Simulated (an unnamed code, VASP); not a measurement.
# The cost of calculations on PbGe2P2

The system is a crystal of composition PbGe2P2. A relaxation of cell and atoms at the r²SCAN+rVV10 level (10 atoms, 4×4×6 k mesh) needed 3.1 min in the unnamed code, on 4 threads of an Arm Neoverse V2.

Starting cell: 10 atoms, space group C2/c, edges of 8.434, 8.434 and 5.903 Å, angles of 112.2°, 112.2° and 118.9°, 24.55 Å³ per atom. Relaxation of cell and atoms, run with the unnamed code. Further output: fields on a grid. Settings: plane waves to 500 eV with PAW; a 4×4×6 k mesh; no spin polarisation. r²SCAN+rVV10 took 3.1 min on 4 threads of an Arm Neoverse V2. Result: relaxed volume 25.09 Å³/atom, gap 0.36 eV.

The cell is the same as at the start above. Single point with forces and stress, run with VASP 6.6.1. Settings: plane waves to 500 eV with PAW (Ge_d, P, Pb_d); a 4×4×6 k mesh; no spin polarisation; PBEsol. Result: gap 0.25 eV, pressure −0.1 GPa, largest force 0.012 eV/Å.

The r²SCAN+rVV10 run was launched with `dft run input.yaml --threads 4 --pin off --max-ram 4608MiB --backend cpu --events-out ev --progress --plain --runs-dir out`.

Each time is the wall time of a single run on a host shared with other jobs, which makes it rough. The times of the unnamed code are those of a development build of December 2026. Gaps are read on the k mesh, which can miss the band edges. Results belong to these settings; their convergence is not shown here.
